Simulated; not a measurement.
# Timings for Si2N2H10: PBE, CCSD(T) and more

Si2N2H10 has 14 atoms, and is taken here as neutral and with spin multiplicity 1. A run at the CCSD(T)/def2-TZVPP level (286 basis functions) took 2.2 min, on 8 threads of an Arm Neoverse V1.

Neighbour distances: Si–N 1.69 to 1.87 Å, Si–H 1.48 to 1.52 Å, N–H 1.01 to 1.09 Å. No bond of normal length joins SiN2H7 and SiH3, which come within 2.25 Å. The geometry comes from a search for a transition state. Single points, computed with an electronic-structure code. Each run used 8 threads of an Arm Neoverse V1.

| Method | Basis | Energy (hartree) | Correlation energy (hartree) | HOMO–LUMO gap (eV) | Wall time | Notes |
| --- | --- | --- | --- | --- | --- | --- |
| BLYP-D4 | def2-TZVPP (286 functions) | −694.50062 | – | – | 1.7 s |  |
| PBE-D4 | def2-TZVPP (286 functions) | −694.10219 | – | – | 1.6 s |  |
| B97M-V | def2-TZVPP (286 functions) | −694.37226 | – | – | 7.0 s |  |
| r²SCAN-D4 | def2-TZVPP (286 functions) | −694.42308 | – | – | 3.3 s |  |
| HF | STO-3G (38 functions) | −684.34655 | – | – | 0.10 s |  |
| B3LYP-D4 | def2-TZVPP (286 functions) | −694.61069 | – | – | 2.1 s |  |
| PBE0-D4 | def2-TZVPP (286 functions) | −694.16975 | – | 4.96 | 2.5 s |  |
| ωB97M-V | def2-TZVPP (286 functions) | −694.42556 | – | – | 6.5 s |  |
| B2PLYP | def2-TZVPP (286 functions) | −694.19663 | – | – | 4.4 s | 12 frozen orbitals |
| MP2 | def2-QZVPP (554 functions) | −693.41234 | −0.78260 | – | 20 s | 12 frozen orbitals |
| RPA@PBE | def2-TZVPP (286 functions) | −693.83070 | −1.28317 | – | 4.3 s | 12 frozen orbitals |
| CCSD(T) | def2-TZVPP (286 functions) | −693.42549 | −0.81977 | – | 2.2 min | 12 frozen orbitals |

With matching settings and hardware, B2PLYP/def2-TZVPP took about 2.7 times as long as PBE-D4/def2-TZVPP, RPA@PBE/def2-TZVPP about 2.7 times and CCSD(T)/def2-TZVPP about 81 times. No ratio to PBE-D4/def2-TZVPP is drawn for MP2/def2-QZVPP, since the runs differ in settings.

The CCSD(T)/def2-TZVPP run was launched with `dft run in.yaml --threads 8 --pin off --events-out ev --progress --plain --max-ram 19148MiB`.

Each time is the wall time of a single run on a shared host, where other jobs can slow it. The program was a development build of December 2026, and later builds may differ in speed. Unless noted, its times include a search for a lower state from other starts. Results belong to these settings; their convergence is not shown here.
